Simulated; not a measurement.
# The cost of calculations on YSb

The system is a slab of composition YSb. A run at the HSE06 level (2 atoms, 6×6×1 k mesh) finished in 2.2 min, on 4 threads of an AMD EPYC 7B13 (Zen 3). Every run below took under five minutes.

Cell: 2 atoms, edges of 5.047, 5.047 and 24.600 Å, angles of 90°, 90° and 120°. Single points with forces, stress and bands on a path, computed with an electronic-structure code. Settings: a 6×6×1 k mesh; no spin polarisation. Each run used 4 threads of an AMD EPYC 7B13 (Zen 3).

| Method | Basis | Gap (eV) | Wall time | Notes |
| --- | --- | --- | --- | --- |
| LDA | PAW, 420 eV | 1.55 | 2.2 s |  |
| PBE | PAW, 420 eV | 1.69 | 3.7 s |  |
| r²SCAN | PAW, 500 eV | 2.13 | 6.1 s |  |
| HF | PAW, 420 eV | 6.73 | 3.5 min | also fields on a grid |
| HSE06 | PAW, 420 eV | 2.52 | 2.2 min | also fields on a grid |
| PBE0 | PAW, 420 eV | 3.22 | 2.1 min |  |

At the same numerical settings on the same kind of machine, PBE0 took about 59 times as long as LDA. No ratio to LDA is drawn for r²SCAN or HSE06, since the runs differ in settings. From PBE to HSE06 the gap goes from 1.69 to 2.52 eV.

The starting cell is the same as above. Relaxation of the atoms and part of the cell, run with an electronic-structure code. Further output: fields on a grid. Settings: plane waves to 420 eV with PAW; a 6×6×1 k mesh; no spin polarisation. HSE06 took 3.3 min on 4 threads of an AMD EPYC 7B13 (Zen 3). Result: gap 2.52 eV.

Another structure of this composition, at the start: 2 atoms, edges of 5.058, 5.058 and 24.600 Å, angles of 90°, 90° and 120°. Relaxations of the atoms and part of the cell, computed with an electronic-structure code. Settings: a 6×6×1 k mesh; no spin polarisation. Hardware for each run: 4 threads of an AMD EPYC 7B13 (Zen 3).

| Method | Basis | Gap (eV) | Wall time |
| --- | --- | --- | --- |
| LDA | PAW, 420 eV | 1.54 | 5.0 s |
| r²SCAN | PAW, 500 eV | 2.13 | 13 s |

No cost ratio is given, since the runs differ in settings.

The HSE06 (single point) run was launched with `dft run input.yaml --threads 4 --pin off --max-ram 5529MiB --backend cpu --events-out ev --progress --plain --runs-dir out`.

Each time is the wall time of a single run on a shared host, where other jobs can slow it. The program was a development build of December 2026, and later builds may differ in speed. Gaps lie between the cell's highest filled and lowest empty level on the k mesh. Results belong to these settings; their convergence is not shown here.
